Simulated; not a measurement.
# Timings for CH3AlClMg: HF and r²SCAN

CH3AlClMg has 7 atoms, and is taken here with a charge of −1 and with spin multiplicity 1. A run at the r²SCAN-D4/def2-SVPD level (116 basis functions) finished in 1.8 s, on 2 threads of an Arm Neoverse V2. Every run below took under ten seconds.

Neighbour distances include: Al–Cl 2.66 Å, Mg–Cl 2.70 Å, Mg–Al 2.49 Å, C–Cl 1.91 Å. Single points, run with an electronic-structure code. Each run used 2 threads of an Arm Neoverse V2.

| Method | Basis | Energy (hartree) | Wall time | Notes |
| --- | --- | --- | --- | --- |
| r²SCAN-D4 | def2-SVPD (116 functions) | −942.15503 | 1.8 s | no search from other starts |
| HF | STO-3G (35 functions) | −929.51357 | 0.10 s |  |

No ratio is drawn from the two times, since the runs differ in settings.

The r²SCAN-D4/def2-SVPD run was launched with `dft run input.yaml --threads 2 --pin off --max-ram 4350MiB --events-out events.jsonl --progress --plain --runs-dir runs`.

Times are wall-clock times, each measured once on a shared host, where other jobs can slow it. The program was a development build of December 2026, and later builds may differ in speed. Unless noted, its times include a search for a lower state from other starts. Results belong to these settings; their convergence is not shown here.
